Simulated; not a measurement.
# What HF and r²SCAN cost for SiPNH3

SiPNH3 (SMILES N=P[SiH2]) has 6 atoms, and is taken here as neutral and with spin multiplicity 2. A run at the r²SCAN-D4/def2-SVP level (65 basis functions) took 10 s, on 1 thread of an Intel Xeon at 2.5 GHz (Skylake/Cascade Lake). Every run below took under a minute.

Neighbour distances: Si–P 2.17 Å, P–N 1.58 Å, Si–H 1.46 to 1.47 Å, N–H 1.01 Å. Single points, computed with an electronic-structure code. Settings: unrestricted. Hardware for each run: 1 thread of an Intel Xeon at 2.5 GHz (Skylake/Cascade Lake).

| Method | Basis | Energy (hartree) | Wall time | Notes |
| --- | --- | --- | --- | --- |
| r²SCAN-D4 | def2-SVP (65 functions) | −686.99087 | 10 s | no search from other starts |
| HF | STO-3G (26 functions) | −677.90088 | 4.5 s |  |

No ratio is drawn from the two times, since the runs differ in settings. ⟨S²⟩ of the unrestricted determinant reaches 1.25, against 0.75 for a pure spin state. A busy host probably lengthened the runs of r²SCAN-D4/def2-SVP and HF/STO-3G.

The r²SCAN-D4/def2-SVP run was launched with `dft run input.yaml --threads 1 --pin off --max-ram 2610MiB --events-out events.jsonl --progress --plain --runs-dir runs`.

Times are wall-clock times, each measured once on a shared host, where other jobs can slow it. The times of the program are those of a development build of December 2026. Unless noted, its times include a search for a lower state from other starts. Results belong to these settings; their convergence is not shown here.
